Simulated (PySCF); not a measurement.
# What B97-2 and PBE0 cost for C4H5B

C4H5B has 10 atoms, and is taken here with a charge of +1 and with spin multiplicity 2. A run at the PBE0-D3(BJ)/ma-def2-TZVP level (205 basis functions) needed 13 s in PySCF, on 1 thread of an Arm Neoverse V1. Every run below took under a minute.

Neighbour distances: C–C 1.35 to 1.51 Å, B–C 1.58 Å, C–H 1.09 to 1.10 Å, B–H 1.21 Å. Single points, computed with PySCF 2.14.0 (with in-house routines). Settings: ma-def2-TZVP (205 functions); unrestricted; density fitting. Each one ran with 1 thread of an Arm Neoverse V1.
- B97-2: 13 s; energy −179.89439 hartree
- M06: 42 s; energy −179.81385 hartree
- PBE0-D3(BJ): 13 s; energy −179.73205 hartree

No ratio to B97-2 is drawn for M06, since the runs differ in settings.

Each time is the wall time of a single run on a shared host, where other jobs can slow it. The results hold for the settings shown, and need not be converged.
